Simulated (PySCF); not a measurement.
# How long does PBE0 take for C6H8Se?

C6H8Se (SMILES C#CCCC(C)=[Se]) has 15 atoms, and is taken here as neutral and with spin multiplicity 1. An NMR calculation at the PBE0/pcSseg-1 level (183 basis functions) needed 39 s in PySCF, on 1 thread of an Intel Xeon Platinum 8488C (Sapphire Rapids). Every run below took under a minute.

Neighbour distances: C–Se 1.77 Å, C–C 1.20 to 1.55 Å, C–H 1.05 to 1.09 Å. NMR calculations with field gradients and a triplet excitation, run with PySCF 2.14.0 (with in-house routines). Settings: density fitting. Each one ran with 1 thread of an Intel Xeon Platinum 8488C (Sapphire Rapids).

| Method | Basis | Mean C shielding (ppm) | Mean H shielding (ppm) | HOMO–LUMO gap (eV) | Wall time | Notes |
| --- | --- | --- | --- | --- | --- | --- |
| PW91 | pcSseg-0 (95 functions) | 87.1 | 29.83 | 1.77 | 27 s |  |
| PBE0 | pcSseg-1 (183 functions) | 84.0 | 28.50 | 3.83 | 39 s | also fields on a grid |

No ratio is drawn from the two times, since the runs differ in settings.

Times are wall-clock times, each measured once on a shared host, where other jobs can slow it. Results belong to these settings; their convergence is not shown here.
